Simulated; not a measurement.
# ZnGeSiH3: results and run times by method

ZnGeSiH3 has 6 atoms, and is taken here as neutral and with spin multiplicity 2. A run at the CCSD(T)/def2-SVP level (96 basis functions) needed 46 s, on 2 threads of an AMD EPYC 7R43 (Zen 3).

Neighbour distances include: Zn–Ge 2.56 Å, Ge–Si 2.31 Å, Zn–Si 2.67 Å, Zn–H 1.56 Å. Single points, run with an electronic-structure code. Settings: unrestricted. Hardware for each run: 2 threads of an AMD EPYC 7R43 (Zen 3).
- PBE0 (def2-TZVPD, 175 functions; also forces): 17 s; energy −4147.01436 hartree, dipole 0.98 D
- MP2 (def2-TZVPP, 196 functions; 19 frozen orbitals): 33 s; energy −4144.98151 hartree, correlation energy −1.18212 hartree
- CCSD(T) (def2-SVP, 96 functions; 19 frozen orbitals): 46 s; energy −4143.88977 hartree, correlation energy −0.70119 hartree

No ratio to PBE0/def2-TZVPD is drawn for MP2/def2-TZVPP or CCSD(T)/def2-SVP, since the runs differ in settings. ⟨S²⟩ of the unrestricted determinant reaches 0.98, against 0.75 for a pure spin state.

The CCSD(T)/def2-SVP run was launched with `dft run input.yaml --threads 2 --pin off --max-ram 4350MiB --events-out events.jsonl --progress --plain --runs-dir runs`.

Each time is the wall time of a single run on a host shared with other jobs, which makes it rough. The times of the program are those of a development build of December 2026. Unless noted, its times include a search for a lower state from other starts. The results hold for the settings shown, and need not be converged.
